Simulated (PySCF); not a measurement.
# How long does PBE0 take for C5H6GeN2?

C5H6GeN2 (SMILES N#Cc1c[c]([GeH3])c[nH]1) has 14 atoms, and is taken here as neutral and with spin multiplicity 1. An NMR calculation at the PBE0/pcSseg-1 level (190 basis functions) took 27 s in PySCF, on 1 thread of an Arm Neoverse V1.

Neighbour distances include: Ge–C 1.93 Å, C–N 1.15 to 1.37 Å, C–C 1.38 to 1.41 Å, Ge–H 1.49 Å. NMR calculation, computed with PySCF 2.14.0 (with in-house routines). Settings: pcSseg-1 (190 functions); density fitting. PBE0 took 27 s on 1 thread of an Arm Neoverse V1. Result: mean C shielding 65.7 ppm, mean H shielding 25.95 ppm, HOMO–LUMO gap 6.14 eV.

Another geometry was used too. Neighbour distances include: Ge–C 1.93 Å, C–N 1.15 to 1.37 Å, C–C 1.38 to 1.42 Å, Ge–H 1.49 Å. NMR calculation, run with PySCF 2.14.0 (with in-house routines). Settings: pcSseg-1 (190 functions); density fitting; continuum solvent, benzene. HCTH407 took 21 s on 1 thread of an Arm Neoverse V1. Result: mean C shielding 66.5 ppm, mean H shielding 25.86 ppm, HOMO–LUMO gap 4.29 eV.

Each time is the wall time of a single run on a shared host, where other jobs can slow it. Results belong to these settings; their convergence is not shown here.
